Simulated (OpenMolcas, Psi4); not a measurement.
Timings for SiH2OF2: PBE, MP3 and more

SiH2OF2 has 6 atoms, and is taken here with a charge of −1 and with spin multiplicity 2. A run at the MP3/6-311+G** level (108 basis functions) took 22 s in Psi4, on 1 thread of an Intel Xeon 6975P-C (Granite Rapids).

Neighbour distances: Si–F 1.58 Å, Si–O 1.61 Å, Si–H 1.46 Å, O–H 0.96 Å. Single points, computed with Psi4 1.11. Settings: 6-311+G** (108 functions); unrestricted.

Method     Energy (hartree)  Correlation energy (hartree)  Wall time  Hardware                                               Notes
PBE        −565.42233        –                             26 s       1 thread, Intel Xeon 6975P-C (Granite Rapids)          also forces
M06-L      −565.77878        –                             76 s       1 thread, Intel Xeon Platinum 8488C (Sapphire Rapids)
r²SCAN     −565.69629        –                             83 s       1 thread, Intel Xeon Platinum 8488C (Sapphire Rapids)  also forces
HF         −564.05598        –                             9.3 s      1 thread, Intel Xeon Platinum 8488C (Sapphire Rapids)
CAM-B3LYP  −565.78459        –                             51 s       1 thread, Intel Xeon Platinum 8488C (Sapphire Rapids)
HSE06      −565.48594        –                             35 s       1 thread, Intel Xeon 6975P-C (Granite Rapids)
ωB97M-V    −565.74516        –                             2.5 min    1 thread, Intel Xeon Platinum 8488C (Sapphire Rapids)
B2PLYP     −565.52331        –                             29 s       1 thread, Intel Xeon Platinum 8488C (Sapphire Rapids)  8 frozen orbitals; density fitting for correlation
MP2        −564.77816        −0.72217                      23 s       1 thread, Intel Xeon Platinum 8488C (Sapphire Rapids)  8 frozen orbitals
MP3        −564.77246        −0.71648                      22 s       1 thread, Intel Xeon 6975P-C (Granite Rapids)          8 frozen orbitals

At the same numerical settings on the same kind of machine, CAM-B3LYP took about 5.5 times as long as HF. No ratio to HF is drawn for the other higher levels, since the runs differ in hardware or settings. The highest filled level lies above zero in at least one run, where the extra charge is then held only by the finite basis.

The geometry is the same as above. Single points, computed with OpenMolcas 26.06. Settings: 6-311+G** (108 functions); unrestricted. Each one ran with 1 thread of an Intel Xeon 6975P-C (Granite Rapids).

Method  Energy (hartree)
PBE     −565.42233
r²SCAN  −565.69632
HF      −564.05598
B3LYP   −565.86524

The highest filled level lies above zero in at least one run, where the extra charge is then held only by the finite basis.

The MP3 run was launched with:
    python f2h2osi.py

Each time is the wall time of a single run on a host shared with other jobs, which makes it rough. The results hold for the settings shown, and need not be converged.
